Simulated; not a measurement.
# C4H8GeN2 at 2 levels of theory: results, times and hardware

C4H8GeN2 (SMILES Cn1ccn[c]1[GeH3]) has 15 atoms, and is taken here as neutral and with spin multiplicity 1. A run at the r²SCAN-D4/def2-SVP level (156 basis functions) took 4.8 s, on 2 threads of an Arm Neoverse V2. Every run below took under ten seconds.

Neighbour distances include: Ge–C 1.92 Å, C–N 1.31 to 1.43 Å, C–C 1.37 Å, Ge–H 1.48 to 1.50 Å. Single points, run with an electronic-structure code. Hardware for each run: 2 threads of an Arm Neoverse V2.
- r²SCAN-D4 (def2-SVP, 156 functions; no search from other starts): 4.8 s; energy −2343.11302 hartree, HOMO–LUMO gap 5.28 eV
- HF (STO-3G, 56 functions): 0.46 s; energy −2313.51863 hartree

No ratio is drawn from the two times, since the runs differ in settings.

The r²SCAN-D4/def2-SVP run was launched with `dft run input.yaml --threads 2 --pin off --max-ram 5220MiB --events-out events.jsonl --progress --plain --runs-dir runs`.

Each time is the wall time of a single run on a host shared with other jobs, which makes it rough. The times of the program are those of a development build of December 2026. Unless noted, its times include a search for a lower state from other starts. The results hold for the settings shown, and need not be converged.
